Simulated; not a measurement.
# C2W2: results and run times by method

C2W2 has 4 atoms, and is taken here as neutral and with spin multiplicity 5, which need not be its ground state. A run at the RPA@PBE/def2-TZVP level (142 basis functions) finished in 4.7 s, on 4 threads of an Arm Neoverse V1, building on an earlier run. Every run below took under a minute.

Neighbour distances: W–W 2.70 Å, W–C 1.88 Å. Single points, computed with an electronic-structure code. Settings: def2-TZVP (142 functions); unrestricted; no search from other starts; core potential; started from an earlier run. Hardware for each run: 4 threads of an Arm Neoverse V1.

| Method | Energy (hartree) | Correlation energy (hartree) | Wall time | Notes |
| --- | --- | --- | --- | --- |
| BLYP-D4 | −210.19210 | – | 2.7 s |  |
| PBE-D4 | −210.22827 | – | 2.6 s |  |
| r²SCAN-D4 | −210.25921 | – | 7.5 s |  |
| HSE06-D4 | −210.10118 | – | 4.1 s |  |
| PBE0-D4 | −210.10444 | – | 8.0 s |  |
| r²SCAN0-D4 | −210.11567 | – | 17 s |  |
| RPA@PBE | −209.70994 | −1.47284 | 4.7 s | 2 frozen orbitals |

No ratio to PBE-D4 is drawn for the higher levels, because of a start from an earlier run. ⟨S²⟩ of the unrestricted determinant reaches 6.27, against 6.00 for a pure spin state.

The RPA@PBE run was launched with `dft run in.yaml --threads 4 --pin off --events-out ev --progress --plain --max-ram 3916MiB`.

Each time is the wall time of a single run on a host shared with other jobs, which makes it rough. The program was a development build of December 2026, and later builds may differ in speed. Results belong to these settings; their convergence is not shown here.
